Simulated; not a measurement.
# The cost of calculations on CFMgSi

CFMgSi (SMILES F[C]1=[Si+][Mg]1) has 4 atoms, and is taken here with a charge of +1 and with spin multiplicity 1. A run at the CCSD(T)/def2-TZVPP level (136 basis functions) finished in 9.6 s, on 2 threads of an Arm Neoverse V1. Every run below took under ten seconds.

Neighbour distances: Mg–Si 2.48 Å, Si–C 1.70 Å, Mg–C 2.24 Å, C–F 1.29 Å. Single points, computed with an electronic-structure code. Each run used 2 threads of an Arm Neoverse V1.
- PBE0 (def2-TZVPD, 155 functions; also forces): 2.9 s; energy −626.85750 hartree, HOMO–LUMO gap 3.16 eV
- CCSD(T) (def2-TZVPP, 136 functions; 8 frozen orbitals): 9.6 s; energy −626.28648 hartree, correlation energy −0.73414 hartree

No cost ratio is given, since the runs differ in settings.

Another geometry was used too. Neighbour distances: Mg–Si 2.66 Å, Si–C 1.82 Å, Mg–C 2.10 Å, C–F 1.33 Å. Single point, computed with an electronic-structure code. Settings: def2-SVP (64 functions); no search from other starts. r²SCAN-D4 took 1.2 s on 2 threads of an Arm Neoverse V1. Result: energy −626.73564 hartree.

The CCSD(T)/def2-TZVPP run was launched with `dft run input.yaml --threads 2 --pin off --max-ram 4350MiB --events-out events.jsonl --progress --plain --runs-dir runs`.

Times are wall-clock times, each measured once on a host shared with other jobs, which makes it rough. The times of the program are those of a development build of December 2026. Unless noted, its times include a search for a lower state from other starts. Results belong to these settings; their convergence is not shown here.
